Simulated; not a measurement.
# How long does CCSD(T) take for Al4H?

Al4H has 5 atoms, and is taken here as neutral and with spin multiplicity 4, which need not be its ground state. A run at the CCSD(T)/def2-TZVPP level (182 basis functions) took 16 s, on 4 threads of an Arm Neoverse V1, building on an earlier run.

Neighbour distances: Al–Al 2.67 Å. No bond of normal length joins Al4 and H, which come within 1.91 Å. Single points, computed with an electronic-structure code. Settings: unrestricted; no search from other starts. Hardware for each run: 4 threads of an Arm Neoverse V1.

| Method | Basis | Energy (hartree) | Correlation energy (hartree) | Wall time | Notes |
| --- | --- | --- | --- | --- | --- |
| BLYP-D4 | def2-TZVP (154 functions) | −970.29451 | – | 2.4 s | started from an earlier run |
| PBE-D4 | def2-TZVP (154 functions) | −969.74663 | – | 2.2 s | started from an earlier run |
| B97M-V | def2-TZVP (154 functions) | −970.03127 | – | 9.5 s | started from an earlier run |
| r²SCAN-D4 | def2-TZVP (154 functions) | −970.15816 | – | 7.0 s | started from an earlier run |
| HF | STO-3G (37 functions) | −956.27970 | – | 0.15 s |  |
| BHLYP-D4 | def2-TZVP (154 functions) | −970.25985 | – | 3.4 s | started from an earlier run |
| LC-ωPBE | def2-TZVP (154 functions) | −969.88102 | – | 3.8 s | started from an earlier run |
| PBE0-D4 | def2-TZVP (154 functions) | −969.82292 | – | 3.4 s | started from an earlier run |
| MP2 | def2-TZVP (154 functions) | −968.43523 | −0.25609 | 2.0 s | 20 frozen orbitals; started from an earlier run |
| RPA@PBE | def2-TZVP (154 functions) | −968.65193 | −0.52096 | 3.4 s | 20 frozen orbitals; started from an earlier run |
| CCSD(T) | def2-TZVPP (182 functions) | −968.50590 | −0.32632 | 16 s | 20 frozen orbitals; started from an earlier run |

No ratio to PBE-D4/def2-TZVP is drawn for the higher levels, because of different settings or a start from an earlier run. ⟨S²⟩ of the unrestricted determinant reaches 3.92, against 3.75 for a pure spin state.

The CCSD(T)/def2-TZVPP run was launched with `dft run in.yaml --threads 4 --pin off --events-out ev --progress --plain --max-ram 3916MiB`.

Each time is the wall time of a single run on a shared host, where other jobs can slow it. The times of the program are those of a development build of December 2026. Results belong to these settings; their convergence is not shown here.
